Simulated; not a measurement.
# Timings for C12H10HfN2S2: PBE, CCSD(T) and more

C12H10HfN2S2 has 27 atoms, and is taken here as neutral and with spin multiplicity 1. A run at the CCSD(T)/def2-SVP level (314 basis functions) took 32 s, on one NVIDIA H100 GPU and 2 threads of an AMD EPYC 7R13 (Zen 3), building on an earlier run.

Neighbour distances include: Hf–N 2.09 Å, Hf–C 2.52 to 2.56 Å, C–S 1.59 Å, C–N 1.21 Å. Single points, computed with an electronic-structure code. Settings: no search from other starts; core potential; started from an earlier run. Each run used one NVIDIA H100 GPU and 2 threads of an AMD EPYC 7R13 (Zen 3).

| Method | Basis | Energy (hartree) | Correlation energy (hartree) | HOMO–LUMO gap (eV) | Dipole (D) | Wall time | Notes |
| --- | --- | --- | --- | --- | --- | --- | --- |
| PBE-D4 | def2-TZVP (608 functions) | −1416.62296 | – | 2.78 | 5.61 | 4.1 s | density fitting; also forces |
| r²SCAN-D4 | def2-TZVP (608 functions) | −1417.28845 | – | 3.11 | – | 3.9 s | density fitting |
| HSE06-D4 | def2-TZVP (608 functions) | −1416.63142 | – | 3.77 | – | 3.5 s | density fitting |
| PBE0-D4 | def2-TZVP (608 functions) | −1416.67951 | – | 4.51 | 6.11 | 4.3 s | density fitting; also forces |
| MP2 | def2-TZVP (608 functions) | −1415.00268 | −2.94507 | – | – | 6.0 s | 24 frozen orbitals |
| RPA@PBE | def2-TZVP (608 functions) | −1416.39114 | −4.51697 | – | – | 10 s | 24 frozen orbitals |
| CCSD(T) | def2-SVP (314 functions) | −1413.72126 | −2.58699 | – | – | 32 s | 24 frozen orbitals |

No ratio to PBE-D4/def2-TZVP is drawn for the higher levels, because of different settings or a start from an earlier run.

Another geometry was used too. Neighbour distances include: Hf–N 2.23 to 2.38 Å, Hf–C 2.10 to 3.07 Å, C–S 1.57 to 1.72 Å, C–N 1.05 to 1.36 Å. No bond of normal length joins C12H7HfN2S2, H, H and H, which come within 1.40 Å. The geometry need not be a minimum. Single point with forces, run with an electronic-structure code. Settings: def2-mTZVP (376 functions); no search from other starts; core potential. B2GP-PLYP (24 frozen orbitals) took 14 s on one NVIDIA H100 GPU and 2 threads of an AMD EPYC 7R13 (Zen 3). Result: energy −1415.51432 hartree.

The CCSD(T)/def2-SVP run was launched with `dft run in.yaml --threads 2 --pin off --events-out ev --progress --plain --max-ram 22528MiB --backend cuda --devices 0, --max-vram 18GiB`.

Times are wall-clock times, each measured once on a host shared with other jobs, which makes it rough. Other jobs may have used the GPU too. The program was a development build of December 2026, and later builds may differ in speed. Results belong to these settings; their convergence is not shown here.
